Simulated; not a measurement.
# What HF and r²SCAN cost for GeSiHOF

GeSiHOF (SMILES O=[Si](F)[GeH]) has 5 atoms, and is taken here as neutral and with spin multiplicity 1. A run at the r²SCAN-D4/def2-SVP level (83 basis functions) took 1.4 s, on 1 thread of an Intel Xeon Platinum 8488C (Sapphire Rapids). Every run below took under ten seconds.

Neighbour distances: Ge–Si 2.40 Å, Si–F 1.64 Å, Si–O 1.51 Å, Ge–H 1.62 Å. Single points, run with an electronic-structure code. Each run used 1 thread of an Intel Xeon Platinum 8488C (Sapphire Rapids).

| Method | Basis | Energy (hartree) | Wall time | Notes |
| --- | --- | --- | --- | --- |
| r²SCAN-D4 | def2-SVP (83 functions) | −2541.58183 | 1.4 s | no search from other starts |
| HF | STO-3G (38 functions) | −2509.69651 | 0.28 s |  |

No ratio is drawn from the two times, since the runs differ in settings.

The r²SCAN-D4/def2-SVP run was launched with `dft run input.yaml --threads 1 --pin off --max-ram 2610MiB --events-out events.jsonl --progress --plain --runs-dir runs`.

Each time is the wall time of a single run on a host shared with other jobs, which makes it rough. The times of the program are those of a development build of December 2026. Unless noted, its times include a search for a lower state from other starts. The results hold for the settings shown, and need not be converged.
